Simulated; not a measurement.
# How long does PBE0 take for HfHSCl3?

HfHSCl3 has 6 atoms, and is taken here with a charge of −1 and with spin multiplicity 2. A run at the PBE0/def2-TZVPD level (236 basis functions) finished in 17 s, on 2 threads of an Arm Neoverse V2. Every run below took under a minute.

Neighbour distances: Hf–Cl 2.33 Å, Hf–S 2.42 Å, S–H 1.36 Å. Single point, computed with an electronic-structure code. Settings: def2-TZVPD (236 functions); unrestricted; no search from other starts; core potential. PBE0 took 17 s on 2 threads of an Arm Neoverse V2. Result: energy −1827.19458 hartree.

Another geometry was used too. Neighbour distances: Hf–Cl 2.32 Å, Hf–S 2.41 Å, S–H 1.35 Å. Single point, computed with an electronic-structure code. Settings: def2-mTZVP (127 functions); restricted open-shell; core potential. wPBEh took 14 s on 4 threads of an Intel Xeon Platinum 8259CL (Cascade Lake). Result: energy −1827.21573 hartree.

The PBE0/def2-TZVPD run was launched with `dft run input.yaml --threads 2 --pin off --max-ram 5220MiB --events-out events.jsonl --progress --plain --runs-dir runs`.

Times are wall-clock times, each measured once on a shared host, where other jobs can slow it. The program was a development build of December 2026, and later builds may differ in speed. Unless noted, its times include a search for a lower state from other starts. Results belong to these settings; their convergence is not shown here.
